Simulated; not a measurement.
# The cost of calculations on C3H11GeNSi

C3H11GeNSi (SMILES C=C[SiH2][NH][GeH2][CH3]) has 17 atoms, and is taken here as neutral and with spin multiplicity 1. A run at the CCSD(T)/def2-SVP level (161 basis functions) took 54 s, on 4 threads of an Arm Neoverse V1. Every run below took under a minute.

Neighbour distances include: Ge–N 1.85 Å, Ge–C 1.96 Å, Si–N 1.74 Å, Si–C 1.88 Å. Single points, computed with an electronic-structure code. Hardware for each run: 4 threads of an Arm Neoverse V1.

| Method | Basis | Energy (hartree) | Correlation energy (hartree) | Wall time | Notes |
| --- | --- | --- | --- | --- | --- |
| MP2 | def2-TZVPP (368 functions) | −2539.96570 | −1.10344 | 14 s | 18 frozen orbitals |
| CCSD(T) | def2-SVP (161 functions) | −2539.30932 | −1.01414 | 54 s | 18 frozen orbitals |

No ratio is drawn from the two times, since the runs differ in settings.

Another geometry was used too. Neighbour distances include: Ge–N 1.83 Å, Ge–C 1.97 Å, Si–N 1.73 Å, Si–C 1.88 Å. Single point, computed with an electronic-structure code. Settings: def2-SVP (161 functions); no search from other starts. r²SCAN-D4 took 2.9 s on 4 threads of an Arm Neoverse V1. Result: energy −2541.57249 hartree.

The CCSD(T)/def2-SVP run was launched with `dft run input.yaml --threads 4 --pin off --max-ram 7830MiB --events-out events.jsonl --progress --plain --runs-dir runs`.

Each time is the wall time of a single run on a shared host, where other jobs can slow it. The times of the program are those of a development build of December 2026. Unless noted, its times include a search for a lower state from other starts. The results hold for the settings shown, and need not be converged.
